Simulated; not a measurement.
# What PBEsol and r²SCAN cost for Sc3Ga13N16

The system is a periodic cell of composition Sc3Ga13N16. A run at the r²SCAN level (96 atoms, 1×1×1 shifted k mesh) needed 13 s, on one NVIDIA H100 GPU and 4 threads of an AMD EPYC 7R13 (Zen 3). Every run below took under a minute.

Cell: 96 atoms, space group P1, edges of 9.735, 11.226 and 10.426 Å, angles of 90°, 11.87 Å³ per atom. Single point with forces, populations and analysis of states, computed with an electronic-structure code. Settings: plane waves to 500 eV with PAW; a 1×1×1 shifted k mesh; no spin polarisation; symmetry off. r²SCAN took 13 s on one NVIDIA H100 GPU and 4 threads of an AMD EPYC 7R13 (Zen 3). Result: gap 3.68 eV, largest force 0.171 eV/Å.

Starting cell: 96 atoms, space group P1, edges of 9.838, 11.360 and 10.093 Å, angles of 90°, 11.75 Å³ per atom. Relaxation of the atoms and part of the cell, run with an electronic-structure code. Further output: populations. Settings: plane waves to 420 eV with PAW; a 1×1×1 shifted k mesh; no spin polarisation; symmetry off. PBEsol took 26 s on one NVIDIA H100 GPU and 4 threads of an AMD EPYC 7R13 (Zen 3). Result: relaxed volume 11.87 Å³/atom, gap 3.20 eV.

The r²SCAN run was launched with `dft run in.yaml --threads 4 --pin off --max-ram 61750MiB --runs-dir r --events-out ev --progress --plain --backend cuda --devices 0, --max-vram 37GiB`.

Each time is the wall time of a single run on a shared host, where other jobs can slow it. Other jobs may have used the GPU too. The program was a development build of December 2026, and later builds may differ in speed. Gaps are read on the k mesh, which can miss the band edges. Results belong to these settings; their convergence is not shown here.
